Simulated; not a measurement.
# Mg5S5 at 3 levels of theory: results, times and hardware

Mg5S5 has 10 atoms, and is taken here as neutral and with spin multiplicity 3, which need not be its ground state. A run at the PBE0-D4/def2-SVP level (180 basis functions) finished in 21 s, on 4 threads of an Arm Neoverse V1. Every run below took under a minute.

Neighbour distances: S–S 2.15 Å, Mg–S 2.39 to 3.07 Å, Mg–Mg 2.89 to 3.35 Å. Single points, run with an electronic-structure code. Settings: def2-SVP (180 functions); unrestricted; no search from other starts. Hardware for each run: 4 threads of an Arm Neoverse V1.
- PBE-D4 (started from an earlier run): 11 s; energy −2989.37355 hartree
- r²SCAN-D4 (started from an earlier run): 33 s; energy −2990.59145 hartree
- PBE0-D4: 21 s; energy −2989.63090 hartree

No ratio to PBE-D4 is drawn for r²SCAN-D4 or PBE0-D4, because of different settings or a start from an earlier run.

The PBE0-D4 run was launched with `dft run in.yaml --threads 4 --pin off --events-out ev --progress --plain --max-ram 4787MiB`.

Times are wall-clock times, each measured once on a shared host, where other jobs can slow it. The times of the program are those of a development build of December 2026. Results belong to these settings; their convergence is not shown here.
